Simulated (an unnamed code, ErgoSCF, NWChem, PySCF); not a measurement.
# What PBE and CCSD(T) cost for C7H16

C7H16 (SMILES CC(C)C(C)(C)C) has 23 atoms, and is taken here as neutral and with spin multiplicity 1. A run at the CCSD(T)/cc-pVDZ level (171 basis functions) took 20 s in the unnamed code, on 4 threads of an Intel Xeon 6975P-C (Granite Rapids).

Neighbour distances: C–C 1.53 to 1.56 Å, C–H 1.09 to 1.10 Å. Single points, computed with the unnamed code. Each run used 4 threads of an Intel Xeon 6975P-C (Granite Rapids).

| Method | Basis | Energy (hartree) | Dipole (D) | Wall time | Notes |
| --- | --- | --- | --- | --- | --- |
| PBE-D4 | def2-TZVPP | −276.10262 | 0.08 | 4.4 s | also forces |
| r²SCAN-D4 | def2-TZVPP | −276.31851 | 0.08 | 6.0 s | also forces |
| B3LYP-D4 | def2-TZVPP | −276.53618 | 0.08 | 8.6 s | also forces |
| PBE0-D4 | def2-TZVPP | −276.16002 | 0.08 | 8.5 s | also forces |
| ωB97M-V | def2-TZVPP | −276.32293 | 0.08 | 16 s | also forces |
| B2PLYP | def2-TZVPP | −276.21583 | – | 11 s |  |
| MP2 | cc-pVTZ (427 functions) | −275.74561 | – | 8.0 s |  |
| CCSD(T) | cc-pVDZ (171 functions) | −275.57627 | – | 20 s |  |

With matching settings and hardware, r²SCAN-D4/def2-TZVPP took about 1.4 times as long as PBE-D4/def2-TZVPP, and ωB97M-V/def2-TZVPP about 3.6 times. No ratio to PBE-D4/def2-TZVPP is drawn for B2PLYP/def2-TZVPP, MP2/cc-pVTZ or CCSD(T)/cc-pVDZ, since the runs differ in settings.

Another geometry was used too. Neighbour distances: C–C 1.53 to 1.55 Å, C–H 1.09 to 1.10 Å. NMR calculations, computed with PySCF 2.14.0 (with in-house routines). Settings: density fitting. Each one ran with 1 thread of an Arm Neoverse V2.

| Method | Basis | Mean C shielding (ppm) | Mean H shielding (ppm) | HOMO–LUMO gap (eV) | Notes |
| --- | --- | --- | --- | --- | --- |
| LDA | IGLO-II (250 functions) | 153.1 | 30.65 | 7.56 | also field gradients |
| PBE0 | STO-3G (51 functions) | 208.8 | 32.27 | 17.09 |  |

Another geometry was used too. Neighbour distances: C–C 1.52 to 1.55 Å, C–H 1.09 to 1.10 Å. Single points, run with NWChem 7.3.0. Each one ran with 1 thread of an Intel Xeon Platinum 8488C (Sapphire Rapids).

| Method | Basis | Energy (hartree) | HOMO–LUMO gap (eV) | Dipole (D) | Notes |
| --- | --- | --- | --- | --- | --- |
| BP86 | 3-21G (95 functions) | −274.88410 | – | 0.02 |  |
| PBE0 | def2-SVP (178 functions) | −275.84705 | 10.06 | 0.04 | also forces |

The geometry is the same as just above. Single points, computed with ErgoSCF 3.8. Hardware for each run: 1 thread of an Arm Neoverse V2.

| Method | Basis | Energy (hartree) | Dipole (D) | Notes |
| --- | --- | --- | --- | --- |
| OLYP | 6-31G (95 functions) | −276.17643 | 0.02 |  |
| HF | STO-3G (51 functions) | −271.19482 | 0.03 | unrestricted |
| HFLYP | STO-3G (51 functions) | −273.03984 | 0.03 | unrestricted |

No ratio to OLYP/6-31G is drawn for HFLYP/STO-3G, since the runs differ in settings.

The CCSD(T)/cc-pVDZ run was launched with `dft run input.yaml --threads 4 --pin off --max-ram 11264MiB --backend cpu --events-out ev --progress --plain --runs-dir out`.

Each time is the wall time of a single run on a shared host, where other jobs can slow it. The times of the unnamed code are those of a development build of December 2026. Unless noted, its times include a search for a lower state from other starts. Results belong to these settings; their convergence is not shown here.
